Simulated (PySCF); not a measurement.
What X3LYP and PBE0 cost for C7H9N

C7H9N (SMILES [H]N=C1CCC(C#C)C1) has 17 atoms, and is taken here as neutral and with spin multiplicity 1. An NMR calculation at the PBE0/pcSseg-1 level (181 basis functions) finished in 37 s in PySCF, on 1 thread of an Intel Xeon at 2.8 GHz. Every run below took under a minute.

Neighbour distances: C–N 1.25 Å, C–C 1.20 to 1.54 Å, N–H 1.02 Å, C–H 1.05 to 1.10 Å. NMR calculations, computed with PySCF 2.14.0 (with in-house routines). Settings: pcSseg-1 (181 functions); density fitting. Hardware for each run: 1 thread of an Intel Xeon at 2.8 GHz.

Method  Mean C shielding (ppm)  Mean H shielding (ppm)  HOMO–LUMO gap (eV)  Wall time  Notes
PBE0    113.9                   28.54                   7.06                37 s       also field gradients and fields on a grid
X3LYP   108.6                   28.67                   6.73                26 s

No cost ratio is given, since the runs differ in settings.

Times are wall-clock times, each measured once on a host shared with other jobs, which makes it rough. The results hold for the settings shown, and need not be converged.
